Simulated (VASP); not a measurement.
# CaB2H12O10 at 2 levels of theory: results, times and hardware

The system is a periodic cell of composition CaB2H12O10. A run at the r²SCAN level (50 atoms, 3×3×3 k mesh) needed 5.3 min in VASP, on one NVIDIA H100 GPU and 4 MPI ranks on an AMD EPYC 7R13 (Zen 3). Every run below took under ten minutes.

Cell: 50 atoms, space group P2/c, edges of 8.011, 6.588 and 8.026 Å, angles of 90°, 104.3° and 90°, 8.21 Å³ per atom. Single points with forces, stress and field gradients, computed with VASP 6.6.1. Settings: a 3×3×3 k mesh; no spin polarisation.

| Method | Basis | Gap (eV) | Pressure (GPa) | Largest force (eV/Å) | Wall time | Hardware |
| --- | --- | --- | --- | --- | --- | --- |
| PBE | PAW (B, Ca_sv, H, O), 520 eV | 5.47 | −0.1 | 0.043 | 1.8 min | 1 × NVIDIA H100 + 1 MPI rank, AMD EPYC 7R13 (Zen 3) |
| r²SCAN | PAW (B, Ca_sv, H, O), 580 eV | 5.97 | −3.8 | 0.511 | 5.3 min | 1 × NVIDIA H100 + 4 MPI ranks, AMD EPYC 7R13 (Zen 3) |

No cost ratio is given, since the runs differ in hardware and settings. The time of r²SCAN includes a first step with PBE, which took 2.5 min. A busy host probably lengthened the runs of PBE and r²SCAN.

Each step of the r²SCAN run was launched with `mpirun -np 4 vasp_std > vasp.out`.

Each time is the wall time of a single run on a shared host, where other jobs can slow it. Other jobs may have used the GPU too. Gaps are read on the k mesh, which can miss the band edges. The results hold for the settings shown, and need not be converged.
